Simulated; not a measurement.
# Timings for C2H7NSi2: PBE, CCSD(T) and more

C2H7NSi2 (SMILES [SiH3]N=C1C[SiH2]1) has 12 atoms, and is taken here as neutral and with spin multiplicity 1. A run at the CCSD(T)/def2-TZVPP level (275 basis functions) finished in 83 s, on 4 threads of an Intel Xeon Platinum 8375C (Ice Lake).

Neighbour distances include: Si–N 1.75 Å, Si–C 1.85 to 1.88 Å, C–N 1.25 Å, C–C 1.51 Å. Single points, run with an electronic-structure code. Each one ran with 4 threads of an Intel Xeon Platinum 8375C (Ice Lake).

| Method | Basis | Energy (hartree) | Correlation energy (hartree) | HOMO–LUMO gap (eV) | Dipole (D) | Wall time | Notes |
| --- | --- | --- | --- | --- | --- | --- | --- |
| PBE-D4 | def2-TZVPP (275 functions) | −713.69315 | – | 2.54 | 1.85 | 2.3 s | also forces |
| r²SCAN-D4 | def2-TZVPP (275 functions) | −714.02791 | – | 2.89 | 1.94 | 3.9 s | also forces |
| PBE0-D4 | def2-TZVPP (275 functions) | −713.75810 | – | 4.72 | – | 2.7 s |  |
| ωB97M-V | def2-TZVPP (275 functions) | −714.05118 | – | 9.03 | 2.05 | 9.0 s | also forces |
| ωB97X-V | def2-TZVPP (275 functions) | −714.02476 | – | 9.24 | – | 6.5 s |  |
| B2PLYP | def2-TZVPP (275 functions) | −713.79846 | – | – | – | 4.9 s | 13 frozen orbitals |
| MP2 | def2-QZVPP (521 functions) | −712.96781 | −0.82035 | – | – | 21 s | 13 frozen orbitals |
| CCSD(T) | def2-TZVPP (275 functions) | −712.97953 | −0.85618 | – | – | 83 s | 13 frozen orbitals |

At the same numerical settings on the same kind of machine, r²SCAN-D4/def2-TZVPP took about 1.7 times as long as PBE-D4/def2-TZVPP, and ωB97M-V/def2-TZVPP about 3.9 times. No ratio to PBE-D4/def2-TZVPP is drawn for the other higher levels, since the runs differ in settings.

The CCSD(T)/def2-TZVPP run was launched with `dft run in.yaml --threads 4 --pin off --events-out ev --progress --plain --max-ram 10444MiB`.

Times are wall-clock times, each measured once on a host shared with other jobs, which makes it rough. The program was a development build of December 2026, and later builds may differ in speed. Unless noted, its times include a search for a lower state from other starts. Results belong to these settings; their convergence is not shown here.
